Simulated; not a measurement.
# What PBE and r²SCAN cost for AlSn

The system is a crystal of composition AlSn. A relaxation of cell and atoms at the r²SCAN level (2 atoms, 8×8×6 k mesh) finished in 22 s, on 1 thread of a virtual AMD Turin (Zen 5). Every run below took under a minute.

Starting cell: 2 atoms, space group P4/mmm, edges of 2.666, 2.666 and 3.858 Å, angles of 90°, 13.71 Å³ per atom. Relaxation of cell and atoms, run with an electronic-structure code. Settings: plane waves to 500 eV with PAW; an 8×8×6 k mesh; no spin polarisation. r²SCAN took 22 s on 1 thread of a virtual AMD Turin (Zen 5). Result: relaxed volume 22.20 Å³/atom, no gap.

Starting cell: 2 atoms, space group P4/mmm, edges of 3.404, 3.404 and 4.461 Å, angles of 90°, 25.84 Å³ per atom. Relaxation of cell and atoms, computed with an electronic-structure code. Settings: plane waves to 420 eV with PAW; a 6×6×4 k mesh; no spin polarisation. PBE took 12 s on 1 thread of an AMD EPYC 7R43 (Zen 3). Result: relaxed volume 22.93 Å³/atom, no gap.

The r²SCAN run was launched with `dft run input.yaml --threads 1 --pin off --max-ram 2560MiB --backend cpu --events-out ev --progress --plain --runs-dir out`.

Each time is the wall time of a single run on a host shared with other jobs, which makes it rough. The times of the program are those of a development build of December 2026. The results hold for the settings shown, and need not be converged.
